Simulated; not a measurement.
C4H12ClN: results and run times by method

C4H12ClN (SMILES C[N+](C)(C)C.[Cl-]) has 18 atoms, and is taken here as neutral and with spin multiplicity 1. A run at the CCSD(T)/def2-SVP level (148 basis functions) took 32 s, on 4 threads of an Arm Neoverse V1, building on an earlier run.

Neighbour distances: C–N 1.49 to 1.51 Å, C–H 1.11 to 1.13 Å. No bond of normal length joins C4H12N and Cl, which come within 2.22 Å. Single points, computed with an electronic-structure code. Settings: no search from other starts. Each run used 4 threads of an Arm Neoverse V1.

Method     Basis                      Energy (hartree)  Correlation energy (hartree)  HOMO–LUMO gap (eV)  Wall time  Notes
BLYP-D4    def2-TZVP (264 functions)  −674.56393        –                             3.42                3.3 s      started from an earlier run
PBE-D4     def2-TZVP (264 functions)  −674.18752        –                             3.58                3.2 s      started from an earlier run
r²SCAN-D4  def2-TZVP (264 functions)  −674.50091        –                             4.41                6.0 s      started from an earlier run
HF         STO-3G (46 functions)      −664.86961        –                             16.18               0.20 s
B3LYP-D4   def2-TZVP (264 functions)  −674.71117        –                             5.05                4.5 s      started from an earlier run
PBE0-D4    def2-TZVP (264 functions)  −674.25752        –                             5.63                4.9 s      started from an earlier run
PBE-QIDH   def2-TZVP (264 functions)  −674.12524        –                             –                   22 s       10 frozen orbitals; started from an earlier run; also forces
MP2        def2-TZVP (264 functions)  −673.56210        −1.10821                      –                   4.6 s      10 frozen orbitals; started from an earlier run
RPA@PBE    def2-TZVP (264 functions)  −674.23480        −1.84683                      –                   8.5 s      10 frozen orbitals; started from an earlier run
CCSD(T)    def2-SVP (148 functions)   −673.08029        −1.01505                      –                   32 s       10 frozen orbitals; started from an earlier run

No ratio to PBE-D4/def2-TZVP is drawn for the higher levels, because of different settings or a start from an earlier run.

The CCSD(T)/def2-SVP run was launched with:
    dft run in.yaml --threads 4 --pin off --events-out ev --progress --plain --max-ram 4787MiB

Times are wall-clock times, each measured once on a shared host, where other jobs can slow it. The times of the program are those of a development build of December 2026. The results hold for the settings shown, and need not be converged.
